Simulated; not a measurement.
# What PBE and r²SCAN cost for Te3Se

The system is a crystal of composition Te3Se. A relaxation of cell and atoms at the r²SCAN level (8 atoms, 6×6×10 k mesh) took 10 min, on 1 thread of an Arm Neoverse V2.

Starting cell: 8 atoms, space group P6_3/mmc, edges of 7.860, 7.860 and 4.302 Å, angles of 90°, 90° and 120°, 28.77 Å³ per atom. Relaxations of cell and atoms, run with an electronic-structure code. Settings: a 6×6×10 k mesh; no spin polarisation.

| Method | Basis | Relaxed volume (Å³/atom) | Gap (eV) | Wall time | Hardware |
| --- | --- | --- | --- | --- | --- |
| PBE | PAW, 420 eV | 29.05 | none | 4.4 min | 1 thread, Arm Neoverse V1 |
| r²SCAN | PAW, 500 eV | 28.87 | none | 10 min | 1 thread, Arm Neoverse V2 |

No ratio is drawn from the two times, since the runs differ in hardware and settings.

The r²SCAN run was launched with `dft run input.yaml --threads 1 --pin off --max-ram 2560MiB --backend cpu --events-out ev --progress --plain --runs-dir out`.

Times are wall-clock times, each measured once on a shared host, where other jobs can slow it. The program was a development build of December 2026, and later builds may differ in speed. Results belong to these settings; their convergence is not shown here.
